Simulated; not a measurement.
# Timings for YZr: PBE and r²SCAN

The system is a crystal of composition YZr. A relaxation of cell and atoms at the r²SCAN level (2 atoms, 14×14×14 k mesh) needed 59 s, on 1 thread of an Arm Neoverse V1.

Starting cell: 2 atoms, space group Pm-3m, edges of 3.817 Å, angles of 90°, 27.81 Å³ per atom. Relaxations of cell and atoms, run with an electronic-structure code. Settings: a 14×14×14 k mesh; no spin polarisation. Each run used 1 thread of an Arm Neoverse V1.

| Method | Basis | Relaxed volume (Å³/atom) | Gap (eV) | Wall time |
| --- | --- | --- | --- | --- |
| PBE | PAW, 420 eV | 27.05 | none | 28 s |
| r²SCAN | PAW, 500 eV | 27.47 | none | 59 s |

No ratio is drawn from the two times, since the runs differ in settings.

The r²SCAN run was launched with `dft run input.yaml --threads 1 --pin off --max-ram 3072MiB --backend cpu --events-out ev --progress --plain --runs-dir out`.

Times are wall-clock times, each measured once on a host shared with other jobs, which makes it rough. The program was a development build of December 2026, and later builds may differ in speed. Results belong to these settings; their convergence is not shown here.
